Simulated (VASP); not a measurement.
# What PBEsol and r²SCAN cost for Na2HgAlCl6

The system is a crystal of composition Na2HgAlCl6. A run at the r²SCAN level (10 atoms, 6×6×6 k mesh) took 7.8 min in VASP, with 1 MPI rank on an Intel Xeon 6975P-C (Granite Rapids).

Cell: 10 atoms, space group Fm-3m, edges of 7.270 Å, angles of 60°, 27.17 Å³ per atom. Single point with forces and stress, run with VASP 6.6.1. Settings: plane waves to 500 eV with PAW (Al, Cl, Hg, Na_pv); a 6×6×6 k mesh; no spin polarisation. PBEsol took 3.5 min with 1 MPI rank on an Intel Xeon. Result: no gap, pressure −0.7 GPa, largest force 0.107 eV/Å.

Another cell: 10 atoms, space group Fm-3m, edges of 7.144 Å, angles of 60°, 25.78 Å³ per atom. Single point with forces and stress, computed with VASP 6.6.1. Settings: plane waves to 520 eV with PAW (Al, Cl, Hg, Na_pv); a 6×6×6 k mesh; no spin polarisation. r²SCAN took 7.8 min with 1 MPI rank on an Intel Xeon 6975P-C (Granite Rapids). Result: no gap, pressure 0.8 GPa, largest force 0.707 eV/Å.

The forces show that the atoms are well away from equilibrium. The time of r²SCAN includes a first step with PBE, which took 1.9 min.

Each step of the r²SCAN run was launched with `mpirun -np 1 vasp_std > vasp.out`.

Times are wall-clock times, each measured once on a host shared with other jobs, which makes it rough. Results belong to these settings; their convergence is not shown here.
